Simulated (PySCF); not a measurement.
# Timings for C7H7NS2: ωB97X-D and PBE0

C7H7NS2 (SMILES CNc1cc2sccc2s1) has 17 atoms, and is taken here as neutral and with spin multiplicity 1. An NMR calculation at the PBE0/pcSseg-1 level (219 basis functions) finished in 2.3 min in PySCF, on 1 thread of an Intel Xeon at 2.5 GHz. Every run below took under five minutes.

Neighbour distances include: C–S 1.73 to 1.76 Å, C–N 1.37 to 1.44 Å, C–C 1.37 to 1.43 Å, N–H 1.01 Å. NMR calculations, computed with PySCF 2.14.0 (with in-house routines). Settings: pcSseg-1 (219 functions); density fitting. Each run used 1 thread of an Intel Xeon at 2.5 GHz.

| Method | Mean C shielding (ppm) | Mean H shielding (ppm) | HOMO–LUMO gap (eV) | Wall time | Notes |
| --- | --- | --- | --- | --- | --- |
| PBE0 | 67.9 | 26.82 | 5.01 | 2.3 min | also field gradients and fields on a grid |
| ωB97X-D | 66.2 | 26.95 | 8.34 | 2.5 min |  |

No cost ratio is given, since the runs differ in settings.

Each time is the wall time of a single run on a shared host, where other jobs can slow it. Results belong to these settings; their convergence is not shown here.
